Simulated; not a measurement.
# The cost of calculations on C4H7K

C4H7K has 12 atoms, and is taken here as neutral and with spin multiplicity 1. A run at the r²SCAN-D4/def2-SVP level (115 basis functions) took 2.5 s, on 2 threads of an Arm Neoverse V2. Every run below took under ten seconds.

Neighbour distances: K–C 2.90 to 3.38 Å, C–C 1.29 to 1.50 Å, K–H 1.81 Å, C–H 1.08 to 1.09 Å. Single points, computed with an electronic-structure code. Each one ran with 2 threads of an Arm Neoverse V2.
- r²SCAN-D4 (def2-SVP, 115 functions; no search from other starts): 2.5 s; energy −756.08921 hartree
- HF (STO-3G, 40 functions): 0.16 s; energy −746.56913 hartree

No ratio is drawn from the two times, since the runs differ in settings.

The r²SCAN-D4/def2-SVP run was launched with `dft run input.yaml --threads 2 --pin off --max-ram 4350MiB --events-out events.jsonl --progress --plain --runs-dir runs`.

Each time is the wall time of a single run on a shared host, where other jobs can slow it. The program was a development build of December 2026, and later builds may differ in speed. Unless noted, its times include a search for a lower state from other starts. The results hold for the settings shown, and need not be converged.
